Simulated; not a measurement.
# Ca2FeO3 at 2 levels of theory: results, times and hardware

The system is a crystal of composition Ca2FeO3. A run at the r²SCAN level (6 atoms, 12×12×12 k mesh) finished in 5.1 min, on 1 thread of an Intel Xeon at 2.7 GHz. Every run below took under ten minutes.

Cell: 6 atoms, space group Immm, edges of 6.563 Å, angles of 150.6°, 146.8° and 44.9°, 12.63 Å³ per atom. Single points with forces, stress and populations, run with an electronic-structure code. Settings: a 12×12×12 k mesh; spin-polarised. Each one ran with 1 thread of an Intel Xeon at 2.7 GHz.
- PBE (plane waves to 420 eV with PAW; started from an earlier run; also bands on a path, DOS, Bader charges and fields on a grid): 4.5 min; no gap, pressure 0.0 GPa, net moment 2.53 μB
- r²SCAN (plane waves to 500 eV with PAW): 5.1 min; no gap, pressure 0.3 GPa, net moment 3.22 μB

No cost ratio is given, since the runs differ in settings.

The r²SCAN run was launched with `dft run input.yaml --threads 1 --pin off --max-ram 2560MiB --backend cpu --events-out ev --progress --plain --runs-dir out`.

Times are wall-clock times, each measured once on a shared host, where other jobs can slow it. The program was a development build of December 2026, and later builds may differ in speed. With spin, its times can include a search for a lower state. Some runs may not have reached the lowest state. The results hold for the settings shown, and need not be converged.
